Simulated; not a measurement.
# The cost of calculations on CH5GeNS

CH5GeNS (SMILES [NH2][GeH]1[CH2][S]1) has 9 atoms, and is taken here as neutral and with spin multiplicity 1. A run at the CCSD(T)/def2-TZVPP level (222 basis functions) finished in 2.2 min, on 4 threads of an Arm Neoverse V1. Every run below took under five minutes.

Neighbour distances include: Ge–S 2.20 Å, Ge–N 1.82 Å, Ge–C 1.91 Å, C–S 1.87 Å. Single points, computed with an electronic-structure code. Each one ran with 4 threads of an Arm Neoverse V1.

| Method | Basis | Energy (hartree) | Correlation energy (hartree) | HOMO–LUMO gap (eV) | Dipole (D) | Wall time | Notes |
| --- | --- | --- | --- | --- | --- | --- | --- |
| PBE-D4 | def2-TZVPP (222 functions) | −2570.52097 | – | 4.40 | 1.96 | 2.4 s | also forces |
| r²SCAN-D4 | def2-TZVPP (222 functions) | −2571.03199 | – | 4.92 | 2.02 | 5.5 s | also forces |
| PBE0-D4 | def2-TZVPP (222 functions) | −2570.61467 | – | 6.54 | – | 3.3 s |  |
| ωB97M-V | def2-TZVPP (222 functions) | −2570.93731 | – | 10.54 | 1.99 | 12 s | also forces |
| ωB97X-V | def2-TZVPP (222 functions) | −2570.83949 | – | 10.95 | – | 8.0 s |  |
| B2PLYP | def2-TZVPP (222 functions) | −2570.54297 | – | – | – | 6.0 s | 16 frozen orbitals |
| MP2 | def2-QZVPP (423 functions) | −2569.35503 | −1.11971 | – | – | 22 s | 16 frozen orbitals |
| CCSD(T) | def2-TZVPP (222 functions) | −2569.05785 | −0.88014 | – | – | 2.2 min | 16 frozen orbitals |

At the same numerical settings on the same kind of machine, r²SCAN-D4/def2-TZVPP took about 2.3 times as long as PBE-D4/def2-TZVPP, and ωB97M-V/def2-TZVPP about 5.0 times. No ratio to PBE-D4/def2-TZVPP is drawn for the other higher levels, since the runs differ in settings.

The CCSD(T)/def2-TZVPP run was launched with `dft run in.yaml --threads 4 --pin off --events-out ev --progress --plain --max-ram 10444MiB`.

Times are wall-clock times, each measured once on a shared host, where other jobs can slow it. The program was a development build of December 2026, and later builds may differ in speed. Unless noted, its times include a search for a lower state from other starts. The results hold for the settings shown, and need not be converged.
